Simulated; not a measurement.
# What BLYP and CCSD(T) cost for C4H10Br2F2Ga2

C4H10Br2F2Ga2 (SMILES C[CH2][Ga-]1([F])[Br+][Ga-]([F])([CH2]C)[Br+]1) has 20 atoms, and is taken here as neutral and with spin multiplicity 1. A run at the CCSD(T)/def2-TZVPP level (518 basis functions) took 85 s, on one NVIDIA H100 GPU and 11 threads of an AMD EPYC 7R13 (Zen 3). Every run below took under five minutes.

Neighbour distances include: Ga–Br 2.49 to 2.51 Å, Ga–F 1.75 to 1.76 Å, Ga–C 1.95 to 1.96 Å, C–C 1.52 Å. Single points, computed with an electronic-structure code. Each run used one NVIDIA H100 GPU and 11 threads of an AMD EPYC 7R13 (Zen 3).

| Method | Basis | Energy (hartree) | Correlation energy (hartree) | HOMO–LUMO gap (eV) | Dipole (D) | Wall time | Notes |
| --- | --- | --- | --- | --- | --- | --- | --- |
| BLYP-D4 | def2-TZVPP (518 functions) | −9356.67595 | – | 5.28 | – | 11 s |  |
| revPBE-D4 | def2-TZVPP (518 functions) | −9355.76225 | – | 5.38 | – | 7.5 s |  |
| B97M-V | def2-TZVPP (518 functions) | −9354.82984 | – | 5.92 | – | 9.5 s |  |
| r²SCAN-D4 | def2-TZVPP (518 functions) | −9356.34400 | – | 5.82 | 1.07 | 9.0 s | also forces |
| HSE06-D4 | def2-TZVPP (518 functions) | −9355.08325 | – | 6.68 | – | 7.0 s |  |
| PBE0-D4 | def2-TZVPP (518 functions) | −9355.09415 | – | 7.44 | – | 4.6 s |  |
| ωB97X-V | def2-TZVPP (518 functions) | −9355.63007 | – | 11.80 | – | 7.5 s |  |
| B2PLYP | def2-TZVPP (518 functions) | −9354.80945 | – | – | – | 8.5 s | 42 frozen orbitals |
| MP2 | def2-QZVPP (998 functions) | −9351.54781 | −3.44695 | – | – | 14 s | 42 frozen orbitals |
| RPA@PBE | def2-TZVPP (518 functions) | −9351.17353 | −3.43028 | – | – | 7.0 s | 42 frozen orbitals |
| CCSD(T) | def2-TZVPP (518 functions) | −9350.25041 | −2.34463 | – | – | 85 s | 42 frozen orbitals |

No ratio to BLYP-D4/def2-TZVPP is drawn for the higher levels, because of different settings or a GPU on a shared host.

The CCSD(T)/def2-TZVPP run was launched with `dft run in.yaml --threads 11 --pin off --events-out ev --progress --plain --max-ram 174080MiB --backend cuda --devices 0, --max-vram 75GiB`.

Times are wall-clock times, each measured once on a shared host, where other jobs can slow it. The times of the program are those of a development build of December 2026. Unless noted, its times include a search for a lower state from other starts. Results belong to these settings; their convergence is not shown here.
